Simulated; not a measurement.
# What PBE and PBE0 cost for CH4O3W

CH4O3W has 9 atoms, and is taken here as neutral and with spin multiplicity 3, which need not be its ground state. A run at the PBE0-D4/def2-TZVP level (188 basis functions) finished in 12 s, on 4 threads of an Intel Xeon 6975P-C (Granite Rapids). Every run below took under a minute.

Neighbour distances: W–O 1.89 Å, W–C 1.75 Å, O–H 0.96 Å, C–H 1.09 Å. Single points, computed with an electronic-structure code. Settings: def2-TZVP (188 functions); unrestricted; no search from other starts; core potential. Each one ran with 4 threads of an Intel Xeon 6975P-C (Granite Rapids).

| Method | Energy (hartree) | Wall time | Notes |
| --- | --- | --- | --- |
| PBE-D4 | −333.12324 | 9.5 s | started from an earlier run |
| r²SCAN-D4 | −333.26946 | 14 s | started from an earlier run |
| PBE0-D4 | −333.05986 | 12 s |  |

No ratio to PBE-D4 is drawn for r²SCAN-D4 or PBE0-D4, because of different settings or a start from an earlier run.

The PBE0-D4 run was launched with `dft run in.yaml --threads 4 --pin off --events-out ev --progress --plain --max-ram 3916MiB`.

Times are wall-clock times, each measured once on a host shared with other jobs, which makes it rough. The program was a development build of December 2026, and later builds may differ in speed. The results hold for the settings shown, and need not be converged.
